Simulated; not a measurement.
# BaP3: results and run times by method

The system is a crystal of composition BaP3. A run at the HSE06 level (8 atoms, 2×2×4 k mesh) took 74 s, on 4 threads of an Arm Neoverse V1. Every run below took under five minutes.

Cell: 8 atoms, space group C2/m, edges of 7.028, 7.028 and 4.785 Å, angles of 108.6°, 108.6° and 66.5°, 25.03 Å³ per atom. Single points with forces, stress and bands on a path, computed with an electronic-structure code. Settings: no spin polarisation. Each one ran with 4 threads of an Arm Neoverse V1.

| Method | Basis | k mesh | Gap (eV) | Pressure (GPa) | Largest force (eV/Å) | Wall time |
| --- | --- | --- | --- | --- | --- | --- |
| PBE | PAW, 420 eV | 4×4×6 | 0.64 | 0.7 | 0.230 | 7.8 s |
| r²SCAN | PAW, 500 eV | 4×4×6 | 0.86 | 0.0 | 0.004 | 11 s |
| HSE06 | PAW, 420 eV | 2×2×4 | 1.24 | −0.4 | 0.131 | 74 s |
| PBE0 | PAW, 420 eV | 2×2×4 | 1.92 | −0.5 | 0.159 | 72 s |

No ratio to PBE is drawn for r²SCAN, HSE06 or PBE0, since the runs differ in settings.

Starting cell: 8 atoms, space group C2/m, edges of 7.054, 7.054 and 4.788 Å, angles of 108.7°, 108.7° and 66.5°, 25.23 Å³ per atom. Relaxations of cell and atoms, run with an electronic-structure code. Settings: a 4×4×6 k mesh; no spin polarisation. Each run used 1 thread of an Arm Neoverse V1.

| Method | Basis | Relaxed volume (Å³/atom) | Gap (eV) | Wall time | Notes |
| --- | --- | --- | --- | --- | --- |
| PBE | PAW, 420 eV | 25.14 | 0.62 | 87 s | also fields on a grid |
| r²SCAN | PAW, 500 eV | 25.02 | 0.86 | 2.4 min |  |

No ratio is drawn from the two times, since the runs differ in settings.

The HSE06 run was launched with `dft run input.yaml --threads 4 --pin off --max-ram 5529MiB --backend cpu --events-out ev --progress --plain --runs-dir out`.

Each time is the wall time of a single run on a shared host, where other jobs can slow it. The times of the program are those of a development build of December 2026. Gaps are read on the k mesh, which can miss the band edges. Results belong to these settings; their convergence is not shown here.
